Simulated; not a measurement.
CH9B2NSi: results and run times by method

CH9B2NSi (SMILES BCB(N)[SiH3]) has 14 atoms, and is taken here as neutral and with spin multiplicity 1. A run at the CCSD(T)/def2-TZVPP level (292 basis functions) finished in 1.9 min, on 4 threads of an Intel Xeon Platinum 8581C (Emerald Rapids). Every run below took under five minutes.

Neighbour distances include: B–Si 2.02 Å, B–N 1.39 Å, B–C 1.54 to 1.60 Å, Si–H 1.49 Å. Single points, computed with an electronic-structure code. Each run used 4 threads of an Intel Xeon Platinum 8581C (Emerald Rapids).

Method      Basis                       Energy (hartree)  Correlation energy (hartree)  HOMO–LUMO gap (eV)  Dipole (D)  Wall time  Notes
LDA         def2-TZVPP (292 functions)  −434.93728        –                             4.01                –           1.2 s
BLYP-D4     def2-TZVPP (292 functions)  −437.48658        –                             4.23                –           1.6 s
B97M-V      def2-TZVPP (292 functions)  −437.49160        –                             4.73                –           6.0 s
r²SCAN-D4   def2-TZVPP (292 functions)  −437.42940        –                             4.70                2.29        2.8 s      also forces
HSE06-D4    def2-TZVPP (292 functions)  −437.22631        –                             5.52                –           2.4 s
PBE0-D4     def2-TZVPP (292 functions)  −437.24348        –                             6.30                –           2.4 s
r²SCANh-D4  def2-TZVPP (292 functions)  −437.42366        –                             5.46                –           3.4 s
B2PLYP      def2-TZVPP (292 functions)  −437.28638        –                             –                   –           4.4 s      9 frozen orbitals
MP2         def2-QZVPP (568 functions)  −436.73331        −0.76889                      –                   –           22 s       9 frozen orbitals
RPA@PBE     def2-TZVPP (292 functions)  −437.17671        −1.28402                      –                   –           5.0 s      9 frozen orbitals
CCSD(T)     def2-TZVPP (292 functions)  −436.76272        −0.81427                      –                   –           1.9 min    9 frozen orbitals

At the same numerical settings on the same kind of machine, B2PLYP/def2-TZVPP took about 3.7 times as long as LDA/def2-TZVPP, RPA@PBE/def2-TZVPP about 4.2 times and CCSD(T)/def2-TZVPP about 94 times. No ratio to LDA/def2-TZVPP is drawn for r²SCAN-D4/def2-TZVPP or MP2/def2-QZVPP, since the runs differ in settings.

The CCSD(T)/def2-TZVPP run was launched with:
    dft run in.yaml --threads 4 --pin off --events-out ev --progress --plain --max-ram 10444MiB

Times are wall-clock times, each measured once on a host shared with other jobs, which makes it rough. The times of the program are those of a development build of December 2026. Unless noted, its times include a search for a lower state from other starts. Results belong to these settings; their convergence is not shown here.
